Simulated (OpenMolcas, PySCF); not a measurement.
# The cost of calculations on BPH4F

BPH4F (SMILES F[BH2-]P) has 7 atoms, and is taken here with a charge of −1 and with spin multiplicity 1.

Neighbour distances: B–P 2.02 Å, B–F 1.42 Å, P–H 1.38 Å, B–H 1.21 Å. Single points, computed with OpenMolcas 26.06. Each run used 1 thread of an Intel Xeon 6975P-C (Granite Rapids).
- PBE (6-311G**, 86 functions; also forces): 22 s; energy −468.26111 hartree, HOMO–LUMO gap 5.09 eV
- HF (def2-SVP, 66 functions; also forces): 2.9 s; energy −467.03008 hartree, HOMO–LUMO gap 13.66 eV
- B3LYP (6-31G*, 57 functions; Cartesian functions; also forces): 12 s; energy −468.51636 hartree, HOMO–LUMO gap 6.94 eV
- PBE0 (def2-SVP, 66 functions; also forces): 14 s; energy −468.05117 hartree, HOMO–LUMO gap 7.55 eV
- MP2 (def2-SVP, 66 functions; 7 frozen orbitals): 2.5 s; energy −467.45016 hartree, correlation energy −0.42008 hartree

No ratio to PBE/6-311G** is drawn for B3LYP/6-31G*, PBE0/def2-SVP or MP2/def2-SVP, since the runs differ in settings. The highest filled level lies above zero in at least one run, where the extra charge is then held only by the finite basis.

The geometry is the same as above. Single point, computed with PySCF 2.14.0. Settings: aug-cc-pVDZ (109 functions); density fitting with cc-pvqz-jkfit. G₀W₀@mPW1PW91 result: HOMO–LUMO gap 6.86 eV.

The GW gap is that between quasiparticle levels.

The G₀W₀@mPW1PW91/aug-cc-pVDZ run was launched with `OMP_NUM_THREADS=1 python job.py`.

Each time is the wall time of a single run on a host shared with other jobs, which makes it rough. Results belong to these settings; their convergence is not shown here.
